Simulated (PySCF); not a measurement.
# C2AlN2: results and run times by method

C2AlN2 has 5 atoms, and is taken here with a charge of +1 and with spin multiplicity 1. A run at the PBE0-D3(BJ)/def2-TZVP level (161 basis functions) needed 4.5 s in PySCF, on 1 thread of an Arm Neoverse V2. Every run below took under a minute.

Neighbour distances: Al–N 2.28 Å, C–N 1.16 Å, C–C 1.38 Å. Single points, computed with PySCF 2.14.0 (with in-house routines). Settings: def2-TZVP (161 functions); density fitting. Each run used 1 thread of an Arm Neoverse V2.

| Method | Energy (hartree) | HOMO–LUMO gap (eV) | Wall time | Notes |
| --- | --- | --- | --- | --- |
| BP86-D3(BJ) | −427.92597 | 3.49 | 7.0 s |  |
| PBE-D3(BJ) | −427.55532 | 3.47 | 6.5 s |  |
| TPSS-D3(BJ) | −427.95139 | 3.62 | 11 s |  |
| LC-ωPBE | −427.64335 | 10.10 | 6.9 s |  |
| PBE0-D3(BJ) | −427.56195 | 5.38 | 4.5 s | also fields on a grid |
| ωB97X-D3(BJ) | −427.95798 | 9.77 | 3.5 s |  |

On like hardware and at like settings, ωB97X-D3(BJ) took about 0.53 times as long as PBE-D3(BJ). A ratio under one can come from fewer iterations or a quieter host. No ratio to PBE-D3(BJ) is drawn for TPSS-D3(BJ) or PBE0-D3(BJ), since the runs differ in settings.

Times are wall-clock times, each measured once on a shared host, where other jobs can slow it. The results hold for the settings shown, and need not be converged.
